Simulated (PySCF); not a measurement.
# C2H3Cl3OSi at 5 levels of theory: results, times and hardware

C2H3Cl3OSi (SMILES O=C[SiH2]C(Cl)(Cl)Cl) has 10 atoms, and is taken here as neutral and with spin multiplicity 1. An NMR calculation at the B3LYP/pcSseg-1 level (162 basis functions) took 15 s in PySCF, on 1 thread of an Arm Neoverse V1. Every run below took under a minute.

Neighbour distances include: C–Cl 1.77 to 1.78 Å, Si–C 1.92 to 1.93 Å, C–O 1.20 Å, Si–H 1.49 Å. NMR calculations, run with PySCF 2.14.0 (with in-house routines). Settings: pcSseg-1 (162 functions); density fitting. Hardware for each run: 1 thread of an Arm Neoverse V1.

| Method | Mean C shielding (ppm) | Mean H shielding (ppm) | HOMO–LUMO gap (eV) | Wall time |
| --- | --- | --- | --- | --- |
| KT2 | 16.0 | 24.37 | 3.12 | 23 s |
| KT3 | 17.6 | 24.67 | 3.16 | 23 s |
| B3LYP | 2.3 | 24.66 | 5.05 | 15 s |
| B97-2 | 12.5 | 24.64 | 5.19 | 15 s |
| BHandHLYP | 12.7 | 24.87 | 8.22 | 15 s |

With matching settings and hardware, B3LYP took about 0.67 times as long as KT2. A ratio under one can come from fewer iterations or a quieter host.

Times are wall-clock times, each measured once on a host shared with other jobs, which makes it rough. The results hold for the settings shown, and need not be converged.
